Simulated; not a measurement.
SnH4O at 8 levels of theory: results, times and hardware

SnH4O has 6 atoms, and is taken here with a charge of +1 and with spin multiplicity 2. A run at the CCSD(T)/def2-TZVPP level (137 basis functions) needed 39 s, on 4 threads of an Arm Neoverse V1. Every run below took under a minute.

Neighbour distances: Sn–O 1.97 Å, Sn–H 1.70 to 1.71 Å, O–H 0.96 Å. Single points, run with an electronic-structure code. Settings: unrestricted; core potential. Each one ran with 4 threads of an Arm Neoverse V1.

Method     Basis                       Energy (hartree)  Correlation energy (hartree)  Wall time  Notes
PBE-D4     def2-TZVPP (137 functions)  −291.48683        –                             2.3 s
r²SCAN-D4  def2-TZVPP (137 functions)  −291.61349        –                             4.6 s
B3LYP-D4   def2-TZVPP (137 functions)  −291.64821        –                             3.1 s
PBE0-D4    def2-TZVPP (137 functions)  −291.48783        –                             2.4 s
ωB97M-V    def2-TZVPP (137 functions)  −291.47244        –                             15 s
B2PLYP     def2-TZVPP (137 functions)  −291.29345        –                             4.1 s      5 frozen orbitals
MP2        def2-QZVPP (259 functions)  −290.97333        −0.74636                      45 s       5 frozen orbitals
CCSD(T)    def2-TZVPP (137 functions)  −290.78504        −0.56387                      39 s       5 frozen orbitals

No ratio to PBE-D4/def2-TZVPP is drawn for the higher levels, because of different settings or searches for a lower state.

The CCSD(T)/def2-TZVPP run was launched with:
    dft run in.yaml --threads 4 --pin off --events-out ev --progress --plain --max-ram 10444MiB

Times are wall-clock times, each measured once on a host shared with other jobs, which makes it rough. The times of the program are those of a development build of December 2026. Unless noted, its times include a search for a lower state from other starts. The results hold for the settings shown, and need not be converged.
